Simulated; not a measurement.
# Timings for InGeAsH6: HF and r²SCAN

InGeAsH6 has 9 atoms, and is taken here as neutral and with spin multiplicity 1. A run at the r²SCAN-D4/def2-SVP level (120 basis functions) needed 1.7 s, on 2 threads of an Intel Xeon 6975P-C (Granite Rapids). Every run below took under ten seconds.

Neighbour distances include: In–As 2.89 Å, In–Ge 2.97 Å, Ge–As 2.27 Å, In–H 1.68 to 1.72 Å. Single points, run with an electronic-structure code. Hardware for each run: 2 threads of an Intel Xeon 6975P-C (Granite Rapids).

| Method | Basis | Energy (hartree) | HOMO–LUMO gap (eV) | Wall time | Notes |
| --- | --- | --- | --- | --- | --- |
| r²SCAN-D4 | def2-SVP (120 functions) | −4506.08011 | 3.36 | 1.7 s | no search from other starts; core potential |
| HF | STO-3G (69 functions) | −9947.37148 | – | 0.54 s |  |

No ratio is drawn from the two times, since the runs differ in settings.

The r²SCAN-D4/def2-SVP run was launched with `dft run input.yaml --threads 2 --pin off --max-ram 4350MiB --events-out events.jsonl --progress --plain --runs-dir runs`.

Times are wall-clock times, each measured once on a shared host, where other jobs can slow it. The program was a development build of December 2026, and later builds may differ in speed. Unless noted, its times include a search for a lower state from other starts. The results hold for the settings shown, and need not be converged.
